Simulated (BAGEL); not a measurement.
# GePH3F: results and run times by method

GePH3F has 6 atoms, and is taken here with a charge of −1 and with spin multiplicity 1. A run at the B3LYP/aug-cc-pVDZ level (113 basis functions) took 14 s in BAGEL, on 1 thread of an Arm Neoverse V2.

Neighbour distances: Ge–P 2.28 Å, Ge–F 1.76 Å, Ge–H 1.52 Å, P–H 1.40 Å. Single points, computed with BAGEL 1.2.2. Settings: aug-cc-pVDZ (113 functions); density fitting with qzvpp-jkfit. Hardware for each run: 1 thread of an Arm Neoverse V2.

| Method | Energy (hartree) | HOMO–LUMO gap (eV) | Wall time |
| --- | --- | --- | --- |
| HF | −2517.32710 | 6.19 | 2.3 s |
| B3LYP | −2520.12488 | 2.96 | 14 s |
| PBE0 | −2519.56976 | 3.30 | 9.9 s |

No ratio to HF is drawn for B3LYP or PBE0, because of a very short run. The highest filled level lies above zero in at least one run, where the extra charge is then held only by the finite basis.

The B3LYP run was launched with `BAGEL_NUM_THREADS=1 BAGEL dft.json > dft.out`.

Each time is the wall time of a single run on a host shared with other jobs, which makes it rough. The results hold for the settings shown, and need not be converged.
